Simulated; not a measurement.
# C3H9AlCl3In: results and run times by method

C3H9AlCl3In has 17 atoms, and is taken here as neutral and with spin multiplicity 1. A run at the CCSD(T)/def2-TZVPPD level (521 basis functions) took 86 s, on one NVIDIA H100 GPU and 5 threads of an AMD EPYC 7R13 (Zen 3). Every run below took under five minutes.

Neighbour distances include: In–Cl 2.59 Å, In–Al 3.12 Å, In–C 2.12 to 2.60 Å, Al–Cl 2.11 to 2.26 Å. Single points, computed with an electronic-structure code. Settings: core potential. Hardware for each run: one NVIDIA H100 GPU and 5 threads of an AMD EPYC 7R13 (Zen 3).

| Method | Basis | Energy (hartree) | Correlation energy (hartree) | HOMO–LUMO gap (eV) | Wall time | Notes |
| --- | --- | --- | --- | --- | --- | --- |
| BLYP-D4 | def2-TZVPPD (521 functions) | −1933.13927 | – | – | 15 s |  |
| PBE-D4 | def2-TZVPPD (521 functions) | −1932.37868 | – | – | 16 s |  |
| B97M-V | def2-TZVPPD (521 functions) | −1932.83674 | – | – | 17 s |  |
| r²SCAN-D4 | def2-TZVPPD (521 functions) | −1933.13173 | – | – | 23 s |  |
| B3LYP-D4 | def2-TZVPPD (521 functions) | −1933.40864 | – | – | 9.5 s |  |
| HSE06-D4 | def2-TZVPPD (521 functions) | −1932.49955 | – | – | 17 s |  |
| PBE0-D4 | def2-TZVPPD (521 functions) | −1932.53880 | – | 7.30 | 18 s |  |
| B2PLYP | def2-TZVPPD (521 functions) | −1932.40494 | – | – | 14 s | 27 frozen orbitals |
| MP2 | def2-QZVPPD (887 functions) | −1930.63521 | −1.78524 | – | 27 s | 27 frozen orbitals |
| CCSD(T) | def2-TZVPPD (521 functions) | −1930.44535 | −1.64619 | – | 86 s | 27 frozen orbitals |

No ratio to PBE-D4/def2-TZVPPD is drawn for the higher levels, because of different settings or a GPU on a shared host. A busy host probably lengthened several of these runs.

The CCSD(T)/def2-TZVPPD run was launched with `dft run in.yaml --threads 5 --pin off --events-out ev --progress --plain --max-ram 66560MiB --backend cuda --devices 0, --max-vram 37GiB`.

Each time is the wall time of a single run on a host shared with other jobs, which makes it rough. Other jobs may have used the GPU too. The program was a development build of December 2026, and later builds may differ in speed. Unless noted, its times include a search for a lower state from other starts. The results hold for the settings shown, and need not be converged.
